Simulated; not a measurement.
# Timings for C3H10: PBE, CCSD(T) and more

C3H10 (SMILES C.CC) has 13 atoms, and is taken here as neutral and with spin multiplicity 1. A run at the CCSD(T)/def2-TZVPPD level (281 basis functions) took 92 s, on 4 threads of an AMD EPYC 7B13 (Zen 3). Every run below took under five minutes.

Neighbour distances: C–C 1.52 Å, C–H 1.09 Å. No bond of normal length joins CH4 and C2H6, which come within 2.85 Å. Single points, computed with an electronic-structure code. Each one ran with 4 threads of an AMD EPYC 7B13 (Zen 3).

| Method | Basis | Energy (hartree) | Correlation energy (hartree) | HOMO–LUMO gap (eV) | Wall time | Notes |
| --- | --- | --- | --- | --- | --- | --- |
| BLYP-D4 | def2-TZVPPD (281 functions) | −120.31288 | – | – | 1.7 s |  |
| PBE-D4 | def2-TZVPPD (281 functions) | −120.20227 | – | – | 1.6 s |  |
| B97M-V | def2-TZVPPD (281 functions) | −120.38850 | – | – | 5.5 s |  |
| r²SCAN-D4 | def2-TZVPPD (281 functions) | −120.30312 | – | – | 2.4 s |  |
| HF | STO-3G (25 functions) | −118.03184 | – | – | 0.10 s |  |
| HSE06-D4 | def2-TZVPPD (281 functions) | −120.22287 | – | – | 1.9 s |  |
| PBE0-D4 | def2-TZVPPD (281 functions) | −120.23183 | – | 9.83 | 2.6 s |  |
| ωB97M-V | def2-TZVPPD (281 functions) | −120.28874 | – | – | 4.6 s |  |
| B2PLYP | def2-TZVPPD (281 functions) | −120.26151 | – | – | 3.8 s | 3 frozen orbitals |
| MP2 | def2-QZVPPD (519 functions) | −120.08545 | −0.60367 | – | 28 s | 3 frozen orbitals |
| CCSD(T) | def2-TZVPPD (281 functions) | −120.11775 | −0.64218 | – | 92 s | 3 frozen orbitals |

At the same numerical settings on the same kind of machine, ωB97M-V/def2-TZVPPD took about 2.9 times as long as PBE-D4/def2-TZVPPD, B2PLYP/def2-TZVPPD about 2.4 times and CCSD(T)/def2-TZVPPD about 59 times. No ratio to PBE-D4/def2-TZVPPD is drawn for MP2/def2-QZVPPD, since the runs differ in settings.

The CCSD(T)/def2-TZVPPD run was launched with `dft run in.yaml --threads 4 --pin off --events-out ev --progress --plain --max-ram 9574MiB`.

Each time is the wall time of a single run on a host shared with other jobs, which makes it rough. The times of the program are those of a development build of December 2026. Unless noted, its times include a search for a lower state from other starts. Results belong to these settings; their convergence is not shown here.
